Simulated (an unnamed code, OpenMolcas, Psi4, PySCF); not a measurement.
# Timings for CF2: PBE and more

CF2 has 3 atoms, and is taken here with a charge of +1 and with spin multiplicity 4, which need not be its ground state.

Neighbour distances: C–F 1.31 Å. Single points, computed with the unnamed code. Settings: unrestricted.

| Method | Basis | Energy (hartree) | Correlation energy (hartree) | Wall time | Hardware | Notes |
| --- | --- | --- | --- | --- | --- | --- |
| PBE | cc-pVTZ (90 functions) | −236.90127 | – | 8.5 s | 1 × NVIDIA H100 + 2 threads, AMD EPYC 7R13 (Zen 3) |  |
| r²SCAN | cc-pVTZ (90 functions) | −237.03406 | – | 13 s | 1 × NVIDIA H100 + 2 threads, AMD EPYC 7R13 (Zen 3) | also forces |
| HF | cc-pVTZ (90 functions) | −236.14124 | – | 4.2 s | 1 thread, AMD EPYC 7R13 (Zen 3) |  |
| B3LYP | cc-pVTZ (90 functions) | −237.11538 | – | 7.5 s | 1 × NVIDIA H100 + 2 threads, AMD EPYC 7R13 (Zen 3) |  |
| BHLYP | cc-pVTZ (90 functions) | −237.01195 | – | 7.0 s | 1 × NVIDIA H100 + 2 threads, AMD EPYC 7R13 (Zen 3) |  |
| ωB97M-V | cc-pVTZ (90 functions) | −237.04438 | – | 11 s | 1 × NVIDIA H100 + 2 threads, AMD EPYC 7R13 (Zen 3) | also forces |
| B2PLYP | cc-pVTZ (90 functions) | −236.97504 | – | 6.5 s | 1 × NVIDIA H100 + 2 threads, AMD EPYC 7R13 (Zen 3) | 3 frozen orbitals |
| MP2 | cc-pVDZ (42 functions) | −236.45654 | −0.39891 | 1.2 s | 1 thread, Arm Neoverse V2 | 3 frozen orbitals; also forces |
| RPA@PBE | cc-pVTZ (90 functions) | −237.01269 | −0.94581 | 15 s | 1 × NVIDIA H100 + 2 threads, AMD EPYC 7R13 (Zen 3) | 3 frozen orbitals |

No ratio to PBE/cc-pVTZ is drawn for the higher levels, because of different hardware or settings or searches for a lower state.

Another geometry was used too. Neighbour distances: C–F 1.21 Å. Single points, computed with Psi4 1.11. Settings: cc-pVTZ (90 functions); unrestricted.

| Method | Energy (hartree) | Correlation energy (hartree) | Notes |
| --- | --- | --- | --- |
| PBE | −236.85705 | – |  |
| r²SCAN | −236.99199 | – |  |
| HF | −236.08269 | – |  |
| ωB97M-V | −237.00570 | – |  |
| DSD-PBEP86 | −236.74326 | – | 3 frozen orbitals; density fitting for correlation |
| MP2 | −236.64918 | −0.56649 | 3 frozen orbitals |
| MP3 | −236.65598 | −0.57329 | 3 frozen orbitals |
| CCSD(T) | −236.68529 | −0.60260 | 3 frozen orbitals |

MP2 gives 94 % of the correlation energy of CCSD(T).

The geometry is the same as just above. Single points, computed with PySCF 2.14.0. Settings: cc-pVTZ (90 functions); unrestricted. Each one ran with 1 thread of an Arm Neoverse V2.

| Method | Energy (hartree) | Correlation energy (hartree) | Notes |
| --- | --- | --- | --- |
| PBE | −236.85705 | – |  |
| r²SCAN | −236.99198 | – |  |
| PBE0 | −236.84706 | – |  |
| B2PLYP | −236.93406 | – | 3 frozen orbitals |
| CCSD(T) | −236.68529 | −0.60260 | 3 frozen orbitals |

The geometry is the same as just above. Single points, computed with OpenMolcas 26.06. Settings: cc-pVTZ (90 functions); unrestricted. Each one ran with 1 thread of an Intel Xeon Platinum 8259CL (Cascade Lake).

| Method | Energy (hartree) |
| --- | --- |
| PBE | −236.85705 |
| r²SCAN | −236.99199 |
| HF | −236.08269 |
| PBE0 | −236.84706 |

The CCSD(T)/cc-pVTZ (Psi4) run was launched with `python calc.py`.

Times are wall-clock times, each measured once on a shared host, where other jobs can slow it. Other jobs may have used the GPU too. The unnamed code was a development build of December 2026, and later builds may differ in speed. Unless noted, its times include a search for a lower state from other starts. Results belong to these settings; their convergence is not shown here.
